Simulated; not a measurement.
# How long does CCSD(T) take for BSiH2O?

BSiH2O has 5 atoms, and is taken here with a charge of +1 and with spin multiplicity 1. A run at the CCSD(T)/def2-TZVPP level (132 basis functions) finished in 3.6 s, on 2 threads of an Arm Neoverse V2. Every run below took under ten seconds.

Neighbour distances: Si–O 1.58 Å, B–O 1.36 Å, Si–H 1.47 Å. Single points, run with an electronic-structure code. Settings: def2-TZVPP (132 functions). Hardware for each run: 2 threads of an Arm Neoverse V2.
- PBE-D4: 1.8 s; energy −390.18752 hartree
- r²SCAN-D4: 3.6 s; energy −390.37545 hartree
- B3LYP-D4: 1.3 s; energy −390.49556 hartree
- PBE0-D4: 1.2 s; energy −390.21953 hartree, HOMO–LUMO gap 2.56 eV
- ωB97M-V: 4.2 s; energy −390.41891 hartree
- CCSD(T) (7 frozen orbitals): 3.6 s; energy −389.82851 hartree, correlation energy −0.43279 hartree

At the same numerical settings on the same kind of machine, r²SCAN-D4 took about 2.0 times as long as PBE-D4, ωB97M-V about 2.3 times and CCSD(T) about 2.0 times.

The CCSD(T) run was launched with `dft run in.yaml --threads 2 --pin off --events-out ev --progress --plain --max-ram 4352MiB`.

Times are wall-clock times, each measured once on a shared host, where other jobs can slow it. The program was a development build of December 2026, and later builds may differ in speed. Unless noted, its times include a search for a lower state from other starts. Results belong to these settings; their convergence is not shown here.
